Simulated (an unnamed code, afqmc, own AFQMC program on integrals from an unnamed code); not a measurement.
# AlSiH at 14 levels of theory: results, times and hardware

AlSiH has 3 atoms, and is taken here as neutral and with spin multiplicity 5, which need not be its ground state.

Neighbour distances: Al–Si 2.39 Å, Si–H 1.60 Å. Single points, run with the unnamed code.

| Method | Basis | Energy (hartree) | Correlation energy (hartree) | Wall time | Hardware | Notes |
| --- | --- | --- | --- | --- | --- | --- |
| LDA | 6-31G (28 functions) | −529.99899 | – | 2.6 s | 1 thread, Arm Neoverse V1 | unrestricted |
| PBE | 6-31G (28 functions) | −531.94404 | – | 4.4 s | 1 thread, Arm Neoverse V1 | unrestricted |
| r²SCAN | 6-31G (28 functions) | −532.18132 | – | 16 s | 1 thread, Arm Neoverse V1 | unrestricted |
| HF | 6-31G (28 functions) | −531.18733 | – | 0.57 s | 1 thread, Arm Neoverse V1 | unrestricted |
| B3LYP | 6-31G (28 functions) | −532.25771 | – | 5.0 s | 1 thread, Arm Neoverse V1 | unrestricted |
| PBE0 | 6-31G (28 functions) | −531.99400 | – | 4.2 s | 1 thread, Arm Neoverse V1 | unrestricted |
| ωB97M-V | 6-31G (28 functions) | −532.17060 | – | 19 s | 1 thread, Arm Neoverse V1 | unrestricted |
| B2PLYP | 6-31G (28 functions) | −531.95337 | – | 4.8 s | 1 thread, Arm Neoverse V1 | 10 frozen orbitals; unrestricted |
| RPA@PBE | 6-31G (28 functions) | −531.28586 | −0.13148 | 7.5 s | 1 thread, Arm Neoverse V1 | 10 frozen orbitals; unrestricted |
| CCSD(T) | 6-31G (28 functions) | −531.24718 | −0.05985 | 2.6 s | 1 thread, Arm Neoverse V1 | 10 frozen orbitals; unrestricted |
| CCSD(T) | def2-TZVPP (98 functions) | −531.41219 | −0.14624 | 26 s | 1 × NVIDIA H100 + 1 thread, AMD EPYC 7R13 (Zen 3) | 10 frozen orbitals; unrestricted |
| CCSD(T) | def2-QZVPP (170 functions) | −531.43482 | −0.15341 | 76 s | 4 threads, Arm Neoverse V1 | 10 frozen orbitals; unrestricted |
| CCSDT(Q) | 6-31G (28 functions) | −531.24819 | −0.06085 | 5.0 s | 1 thread, Arm Neoverse V1 | 10 frozen orbitals; unrestricted |
| CCSDTQ | 6-31G (28 functions) | −531.24821 | −0.06087 | 23 s | 1 thread, Arm Neoverse V1 | 10 frozen orbitals; unrestricted |
| full CI | 6-31G (28 functions) | −531.24818 | – | 28 s | 1 thread, Arm Neoverse V1 | 10 frozen orbitals; restricted open-shell |

No ratio to PBE/6-31G is drawn for the higher levels, because of different hardware or settings or searches for a lower state. CCSDTQ/6-31G lies 1.03 millihartree below CCSD(T)/6-31G.

The geometry is the same as above. Single point, run with afqmc (an in-house AFQMC program). Settings: cc-pVTZ (82 functions); unrestricted; 8 correlated electrons; integrals made beforehand; AFQMC/CISD (phaseless, with the CISD trial state; statistical error 0.17 millihartree). Result: energy −531.42139 hartree.

The AFQMC/CISD/cc-pVTZ run was launched with `afqmc ham --method phaseless --trial cisd --walkers 1400 --populations 20 --least-time 60 --time-step 0.005 --steps-per-block 50 --equilibration-blocks 28 --max-blocks 4000 --target-error 0.00017 --factor-cut 1e-05 --start spin_pure --seed 7143 --release-times 0.24,0.51,0.99,1.62,2.4 --release-step 0.03 --release-every 3 --taylor-order 6`.

Each time is the wall time of a single run on a host shared with other jobs, which makes it rough. Other jobs may have used the GPU too. The unnamed code was a development build of December 2026, and later builds may differ in speed. Unless noted, its times include a search for a lower state from other starts. Results belong to these settings; their convergence is not shown here.
